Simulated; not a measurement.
# CH8N3OV: results and run times by method

CH8N3OV has 14 atoms, and is taken here as neutral and with spin multiplicity 3, which need not be its ground state. A run at the PBE0/def2-SVPD level (201 basis functions) finished in 98 s, on 2 threads of an Intel Xeon Platinum 8259CL (Cascade Lake). Every run below took under five minutes.

Neighbour distances include: V–O 1.62 Å, V–N 1.60 to 1.98 Å, C–O 1.36 Å, N–H 1.01 to 1.02 Å. Single points, computed with an electronic-structure code. Settings: unrestricted. Each run used 2 threads of an Intel Xeon Platinum 8259CL (Cascade Lake).

| Method | Basis | Energy (hartree) | Wall time | Notes |
| --- | --- | --- | --- | --- |
| r²SCAN-D4 | def2-SVP (141 functions) | −1225.89524 | 9.3 s | no search from other starts |
| HF | STO-3G (51 functions) | −1210.30977 | 5.7 s |  |

No cost ratio is given, since the runs differ in settings. ⟨S²⟩ of the unrestricted determinant reaches 2.16, against 2.00 for a pure spin state.

Another geometry was used too. Neighbour distances include: V–O 1.76 Å, V–N 1.60 to 1.83 Å, C–O 1.38 Å, N–H 1.01 to 1.02 Å. Single point, run with an electronic-structure code. Settings: def2-SVPD (201 functions); unrestricted. PBE0 took 98 s on 2 threads of an Intel Xeon Platinum 8259CL (Cascade Lake). Result: energy −1225.52453 hartree.

The PBE0/def2-SVPD run was launched with `dft run input.yaml --threads 2 --pin off --max-ram 6090MiB --events-out events.jsonl --progress --plain --runs-dir runs`.

Times are wall-clock times, each measured once on a host shared with other jobs, which makes it rough. The times of the program are those of a development build of December 2026. Unless noted, its times include a search for a lower state from other starts. Results belong to these settings; their convergence is not shown here.
